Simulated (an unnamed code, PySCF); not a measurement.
# C7H8: results and run times by method

C7H8 (SMILES C=CC1C=CC=C1) has 15 atoms, and is taken here as neutral and with spin multiplicity 1. A run at the CCSD(T)/def2-SVP level (138 basis functions) took 19 s in the unnamed code, on 2 threads of an Intel Xeon Gold 6455B (Sapphire Rapids).

Neighbour distances: C–C 1.34 to 1.51 Å, C–H 1.10 to 1.12 Å. Single points, run with the unnamed code. Hardware for each run: 2 threads of an Intel Xeon Gold 6455B (Sapphire Rapids).

| Method | Basis | Energy (hartree) | Correlation energy (hartree) | Wall time | Notes |
| --- | --- | --- | --- | --- | --- |
| MP2 | def2-TZVPP (329 functions) | −270.88626 | −1.12323 | 9.9 s | 7 frozen orbitals |
| CCSD(T) | def2-SVP (138 functions) | −270.49942 | −1.02980 | 19 s | 7 frozen orbitals |

No cost ratio is given, since the runs differ in settings.

Another geometry was used too. Neighbour distances: C–C 1.32 to 1.50 Å, C–H 1.07 to 1.09 Å. NMR calculation, run with PySCF 2.14.0 (with in-house routines). Settings: pcSseg-1 (159 functions); density fitting; continuum solvent, chloroform; B3LYP. Result: mean C shielding 51.6 ppm, mean H shielding 25.97 ppm, HOMO–LUMO gap 5.36 eV.

Neighbour distances: C–C 1.32 to 1.50 Å, C–H 1.07 to 1.09 Å. Single point, computed with the unnamed code. Settings: def2-SVP (138 functions); no search from other starts. r²SCAN-D4 took 1.4 s on 2 threads of an Intel Xeon Gold 6455B (Sapphire Rapids). Result: energy −271.12582 hartree, HOMO–LUMO gap 4.12 eV.

The CCSD(T)/def2-SVP run was launched with `dft run input.yaml --threads 2 --pin off --max-ram 5220MiB --events-out events.jsonl --progress --plain --runs-dir runs`.

Each time is the wall time of a single run on a shared host, where other jobs can slow it. The times of the unnamed code are those of a development build of December 2026. Unless noted, its times include a search for a lower state from other starts. Results belong to these settings; their convergence is not shown here.
